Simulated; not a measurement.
# Timings for La2O3: PBE, CCSD(T) and more

La2O3 has 5 atoms, and is taken here as neutral and with spin multiplicity 1. A run at the CCSD(T)/def2-TZVPP level (205 basis functions) finished in 2.7 min, on 4 threads of an Arm Neoverse V2, building on an earlier run.

Neighbour distances: La–La 3.96 Å, La–O 2.06 to 2.28 Å, O–O 1.49 Å. Single points, run with an electronic-structure code. Settings: no search from other starts; core potential; started from an earlier run. Each one ran with 4 threads of an Arm Neoverse V2.
- PBE-D4 (def2-TZVP, 173 functions; also forces): 2.3 s; energy −288.79770 hartree, HOMO–LUMO gap 0.73 eV, dipole 6.41 D
- r²SCAN-D4 (def2-TZVP, 173 functions): 4.5 s; energy −288.88559 hartree, HOMO–LUMO gap 0.88 eV
- BHLYP-D4 (def2-TZVP, 173 functions): 2.8 s; energy −288.67709 hartree, HOMO–LUMO gap 2.93 eV
- PBE0-D4 (def2-TZVP, 173 functions): 3.0 s; energy −288.71821 hartree, HOMO–LUMO gap 2.03 eV
- ωB97X-V (def2-TZVP, 173 functions): 11 s; energy −288.82261 hartree, HOMO–LUMO gap 4.85 eV
- CCSD(T) (def2-TZVPP, 205 functions; 3 frozen orbitals): 2.7 min; energy −288.26461 hartree, correlation energy −1.26747 hartree

No ratio to PBE-D4/def2-TZVP is drawn for the higher levels, since the runs differ in settings.

The CCSD(T)/def2-TZVPP run was launched with `dft run in.yaml --threads 4 --pin off --events-out ev --progress --plain --max-ram 4787MiB`.

Each time is the wall time of a single run on a host shared with other jobs, which makes it rough. The times of the program are those of a development build of December 2026. Results belong to these settings; their convergence is not shown here.
